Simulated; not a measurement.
The cost of calculations on C5H5FO3

C5H5FO3 (SMILES C=C(F)OC(=O)CC=O) has 14 atoms, and is taken here as neutral and with spin multiplicity 1. A run at the CCSD(T)/def2-SVP level (151 basis functions) needed 99 s, on 2 threads of an Arm Neoverse V2. Every run below took under five minutes.

Neighbour distances: C–F 1.33 Å, C–O 1.20 to 1.37 Å, C–C 1.33 to 1.52 Å, C–H 1.09 to 1.12 Å. Single points, computed with an electronic-structure code. Hardware for each run: 2 threads of an Arm Neoverse V2.

Method   Basis                       Energy (hartree)  Correlation energy (hartree)  Wall time  Notes
MP2      def2-TZVPP (349 functions)  −518.18088        −1.71859                      19 s       9 frozen orbitals
CCSD(T)  def2-SVP (151 functions)    −517.30764        −1.46124                      99 s       9 frozen orbitals

No ratio is drawn from the two times, since the runs differ in settings.

Another geometry was used too. Neighbour distances: C–F 1.34 Å, C–O 1.19 to 1.37 Å, C–C 1.32 to 1.52 Å, C–H 1.07 to 1.10 Å. Single point, run with an electronic-structure code. Settings: def2-SVP (151 functions); no search from other starts. r²SCAN-D4 took 3.3 s on 2 threads of an Arm Neoverse V2. Result: energy −518.36456 hartree, HOMO–LUMO gap 4.31 eV.

The CCSD(T)/def2-SVP run was launched with:
    dft run input.yaml --threads 2 --pin off --max-ram 5220MiB --events-out events.jsonl --progress --plain --runs-dir runs

Each time is the wall time of a single run on a shared host, where other jobs can slow it. The times of the program are those of a development build of December 2026. Unless noted, its times include a search for a lower state from other starts. Results belong to these settings; their convergence is not shown here.
